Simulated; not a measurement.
# C3H3BBrNS at 3 levels of theory: results, times and hardware

C3H3BBrNS (SMILES Bc1scnc1Br) has 10 atoms, and is taken here as neutral and with spin multiplicity 1. A run at the CCSD(T)/def2-SVP level (135 basis functions) took 20 s, on 2 threads of an Intel Xeon 6975P-C (Granite Rapids).

Neighbour distances include: C–Br 1.88 Å, C–S 1.72 to 1.75 Å, C–N 1.31 to 1.35 Å, C–C 1.40 Å. Single points, run with an electronic-structure code. Hardware for each run: 2 threads of an Intel Xeon 6975P-C (Granite Rapids).
- MP2 (def2-TZVPP, 287 functions; 19 frozen orbitals): 17 s; energy −3165.69639 hartree, correlation energy −1.21611 hartree
- CCSD(T) (def2-SVP, 135 functions; 19 frozen orbitals): 20 s; energy −3164.86995 hartree, correlation energy −1.06655 hartree

No cost ratio is given, since the runs differ in settings.

Another geometry was used too. Neighbour distances include: C–Br 1.87 Å, C–S 1.72 to 1.75 Å, C–N 1.29 to 1.34 Å, C–C 1.38 Å. Single point, run with an electronic-structure code. Settings: def2-SVP (135 functions); no search from other starts. r²SCAN-D4 took 2.4 s on 2 threads of an Intel Xeon 6975P-C (Granite Rapids). Result: energy −3167.32180 hartree, HOMO–LUMO gap 3.41 eV.

The CCSD(T)/def2-SVP run was launched with `dft run input.yaml --threads 2 --pin off --max-ram 5220MiB --events-out events.jsonl --progress --plain --runs-dir runs`.

Each time is the wall time of a single run on a host shared with other jobs, which makes it rough. The program was a development build of December 2026, and later builds may differ in speed. Unless noted, its times include a search for a lower state from other starts. The results hold for the settings shown, and need not be converged.
